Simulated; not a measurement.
# C5H5NO2S at 2 levels of theory: results, times and hardware

C5H5NO2S (SMILES OCc1nc(=S)cco1) has 14 atoms, and is taken here as neutral and with spin multiplicity 1. A run at the r²SCAN-D4/def2-SVP level (155 basis functions) finished in 2.3 s, on 4 threads of an Arm Neoverse V1. Every run below took under ten seconds.

Neighbour distances include: C–S 1.64 Å, C–O 1.35 to 1.39 Å, C–N 1.27 to 1.38 Å, C–C 1.34 to 1.50 Å. Single points, run with an electronic-structure code. Hardware for each run: 4 threads of an Arm Neoverse V1.

| Method | Basis | Energy (hartree) | Wall time | Notes |
| --- | --- | --- | --- | --- |
| r²SCAN-D4 | def2-SVP (155 functions) | −796.23603 | 2.3 s | no search from other starts |
| HF | STO-3G (54 functions) | −784.45443 | 0.26 s |  |

No cost ratio is given, since the runs differ in settings.

The r²SCAN-D4/def2-SVP run was launched with `dft run input.yaml --threads 4 --pin off --max-ram 7830MiB --events-out events.jsonl --progress --plain --runs-dir runs`.

Times are wall-clock times, each measured once on a host shared with other jobs, which makes it rough. The program was a development build of December 2026, and later builds may differ in speed. Unless noted, its times include a search for a lower state from other starts. Results belong to these settings; their convergence is not shown here.
